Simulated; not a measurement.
# What MP2 and CCSD(T) cost for InGeSi2H

InGeSi2H has 5 atoms, and is taken here as neutral and with spin multiplicity 1. A run at the CCSD(T)/def2-SVP level (99 basis functions) took 18 s, on 1 thread of an Intel Xeon 6975P-C (Granite Rapids).

Neighbour distances include: In–Ge 2.88 Å, In–Si 2.70 Å, Ge–Si 2.32 Å, Si–Si 2.23 Å. Single points, computed with an electronic-structure code. Settings: core potential. Hardware for each run: 1 thread of an Intel Xeon 6975P-C (Granite Rapids).
- MP2 (def2-TZVPP, 196 functions; 23 frozen orbitals): 15 s; energy −2843.73001 hartree, correlation energy −0.75731 hartree
- CCSD(T) (def2-SVP, 99 functions; 23 frozen orbitals): 18 s; energy −2843.04308 hartree, correlation energy −0.53829 hartree

No ratio is drawn from the two times, since the runs differ in settings.

The CCSD(T)/def2-SVP run was launched with `dft run input.yaml --threads 1 --pin off --max-ram 2610MiB --events-out events.jsonl --progress --plain --runs-dir runs`.

Times are wall-clock times, each measured once on a shared host, where other jobs can slow it. The program was a development build of December 2026, and later builds may differ in speed. Unless noted, its times include a search for a lower state from other starts. Results belong to these settings; their convergence is not shown here.
